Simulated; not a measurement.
In31NO48 at 2 levels of theory: results, times and hardware

The system is a supercell of composition In31NO48 with a charge of +2 per cell. A run at the r²SCAN level (80 atoms, 1×1×1 k mesh) finished in 14 s, on one NVIDIA H100 GPU and 4 threads of an AMD EPYC 7R13 (Zen 3). Every run below took under a minute.

Cell: 80 atoms, edges of 10.289 Å, angles of 90°, 13.61 Å³ per atom. Single points with forces, run with an electronic-structure code. Settings: a 1×1×1 k mesh; spin-polarised; total moment held. Each run used one NVIDIA H100 GPU and 4 threads of an AMD EPYC 7R13 (Zen 3).

Method  Basis                         Gap (eV)  Largest force (eV/Å)  Net moment (μB)  Wall time  Notes
PBE     PAW (an earlier set), 420 eV  none      0.013                 2.00             7.4 s      started from an earlier run
r²SCAN  PAW (an earlier set), 500 eV  none      0.621                 2.00             14 s

No cost ratio is given, since the runs differ in settings.

Each time is the wall time of a single run on a host shared with other jobs, which makes it rough. Other jobs may have used the GPU too. The times of the program are those of a development build of December 2026. With spin, its times can include a search for a lower state. The 1×1×1 mesh is coarse, and a denser one would cost more. The results hold for the settings shown, and need not be converged.
